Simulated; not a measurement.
Timings for C5H7ClF: HF and r²SCAN

C5H7ClF (SMILES [CH2+][C-](CF)C1C[Cl+]1) has 14 atoms, and is taken here with a charge of +1 and with spin multiplicity 1. A run at the r²SCAN-D4/def2-SVP level (137 basis functions) took 2.4 s, on 4 threads of an Arm Neoverse V1. Every run below took under ten seconds.

Neighbour distances: C–Cl 1.80 to 1.94 Å, C–F 1.37 Å, C–C 1.34 to 1.51 Å, C–H 1.08 to 1.10 Å. Single points, run with an electronic-structure code. Each run used 4 threads of an Arm Neoverse V1.

Method     Basis                     Energy (hartree)  Wall time  Notes
r²SCAN-D4  def2-SVP (137 functions)  −753.87101        2.4 s      no search from other starts
HF         STO-3G (46 functions)     −743.39870        0.20 s

No cost ratio is given, since the runs differ in settings.

The r²SCAN-D4/def2-SVP run was launched with:
    dft run input.yaml --threads 4 --pin off --max-ram 7830MiB --events-out events.jsonl --progress --plain --runs-dir runs

Times are wall-clock times, each measured once on a shared host, where other jobs can slow it. The times of the program are those of a development build of December 2026. Unless noted, its times include a search for a lower state from other starts. The results hold for the settings shown, and need not be converged.
